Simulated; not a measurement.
How long does RPA@PBE take for TaSi3?

TaSi3 has 4 atoms, and is taken here with a charge of −1 and with spin multiplicity 3, which need not be its ground state. A run at the RPA@PBE/def2-TZVPD level (172 basis functions) finished in 7.5 s, on 4 threads of an Arm Neoverse V2, building on an earlier run. Every run below took under a minute.

Neighbour distances: Ta–Si 2.42 to 2.56 Å, Si–Si 2.44 to 2.63 Å. Single points, computed with an electronic-structure code. Settings: def2-TZVPD (172 functions); unrestricted; no search from other starts; core potential; started from an earlier run. Each run used 4 threads of an Arm Neoverse V2.

Method        Energy (hartree)  Correlation energy (hartree)  Wall time  Notes
BLYP-D4       −925.45807        –                             4.7 s
PBE-D4        −925.07818        –                             4.6 s
r²SCAN-D4     −925.40810        –                             13 s
CAM-B3LYP-D4  −925.37776        –                             18 s
PBE0-D4       −925.08730        –                             8.0 s
r²SCANh-D4    −925.37705        –                             16 s
RPA@PBE       −924.07935        −1.07629                      7.5 s      15 frozen orbitals

No ratio to PBE-D4 is drawn for the higher levels, because of a start from an earlier run. The highest filled level lies above zero in at least one run, where the extra charge is then held only by the finite basis.

The RPA@PBE run was launched with:
    dft run in.yaml --threads 4 --pin off --events-out ev --progress --plain --max-ram 3916MiB

Times are wall-clock times, each measured once on a shared host, where other jobs can slow it. The times of the program are those of a development build of December 2026. Results belong to these settings; their convergence is not shown here.
